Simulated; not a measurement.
# The cost of calculations on CHClSiZn

CHClSiZn (SMILES Cl[Si]#[C][ZnH]) has 5 atoms, and is taken here as neutral and with spin multiplicity 1. A run at the r²SCAN-D4/def2-SVP level (86 basis functions) needed 2.0 s, on 2 threads of an AMD EPYC 7R43 (Zen 3).

Neighbour distances: Zn–C 1.98 Å, Si–Cl 2.01 Å, Si–C 1.71 Å, Zn–H 1.53 Å. Single points, computed with an electronic-structure code. Hardware for each run: 2 threads of an AMD EPYC 7R43 (Zen 3).
- r²SCAN-D4 (def2-SVP, 86 functions; no search from other starts): 2.0 s; energy −2567.07333 hartree, HOMO–LUMO gap 2.49 eV
- HF (STO-3G, 42 functions): 2.5 s; energy −2535.16765 hartree

No ratio is drawn from the two times, since the runs differ in settings.

The r²SCAN-D4/def2-SVP run was launched with `dft run input.yaml --threads 2 --pin off --max-ram 4350MiB --events-out events.jsonl --progress --plain --runs-dir runs`.

Each time is the wall time of a single run on a host shared with other jobs, which makes it rough. The times of the program are those of a development build of December 2026. Unless noted, its times include a search for a lower state from other starts. Results belong to these settings; their convergence is not shown here.
